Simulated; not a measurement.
# What PBE and r²SCAN cost for In4Se3

The system is a periodic cell of composition In4Se3. A run at the r²SCAN level (28 atoms, 4×4×10 k mesh) needed 57 min, on 8 threads of an Intel Xeon at 2.5 GHz (Skylake/Cascade Lake).

Cell: 28 atoms, space group Pnnm, edges of 12.562, 15.697 and 4.171 Å, angles of 90°, 29.38 Å³ per atom. Single points, run with an electronic-structure code. Settings: a 4×4×10 k mesh; no spin polarisation. Each run used 8 threads of an Intel Xeon at 2.5 GHz (Skylake/Cascade Lake).
- PBE (plane waves to 420 eV with PAW; started from an earlier run; also analysis of states): 3.4 min; gap 0.20 eV
- r²SCAN (plane waves to 500 eV with PAW; also forces, stress, bands on a path, DOS, populations and fields on a grid): 57 min; gap 0.39 eV, pressure −1.4 GPa, largest force 0.225 eV/Å

No ratio is drawn from the two times, since the runs differ in settings.

The r²SCAN run was launched with `dft run input.yaml --threads 8 --pin off --max-ram 22528MiB --backend cpu --events-out ev --progress --plain --runs-dir out`.

Times are wall-clock times, each measured once on a shared host, where other jobs can slow it. The times of the program are those of a development build of December 2026. Gaps are read on the k mesh, which can miss the band edges. Results belong to these settings; their convergence is not shown here.
